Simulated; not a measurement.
# How long does r²SCAN take for CH7B2Si?

CH7B2Si has 11 atoms, and is taken here with a charge of +1 and with spin multiplicity 1. A run at the r²SCAN-D4/def2-SVP level (95 basis functions) took 0.76 s, on 2 threads of an Intel Xeon 6975P-C (Granite Rapids).

Neighbour distances: Si–C 1.75 Å, B–Si 1.91 Å, C–H 1.08 Å, B–H 1.16 to 1.17 Å. No bond of normal length joins CH4BSi and BH3, which come within 3.01 Å. Single points, computed with an electronic-structure code. Each one ran with 2 threads of an Intel Xeon 6975P-C (Granite Rapids).
- r²SCAN-D4 (def2-SVP, 95 functions; no search from other starts): 0.76 s; energy −380.78232 hartree, HOMO–LUMO gap 2.38 eV
- HF (STO-3G, 31 functions): 0.08 s; energy −375.44101 hartree

No ratio is drawn from the two times, since the runs differ in settings.

The r²SCAN-D4/def2-SVP run was launched with `dft run input.yaml --threads 2 --pin off --max-ram 4350MiB --events-out events.jsonl --progress --plain --runs-dir runs`.

Times are wall-clock times, each measured once on a host shared with other jobs, which makes it rough. The times of the program are those of a development build of December 2026. Unless noted, its times include a search for a lower state from other starts. The results hold for the settings shown, and need not be converged.
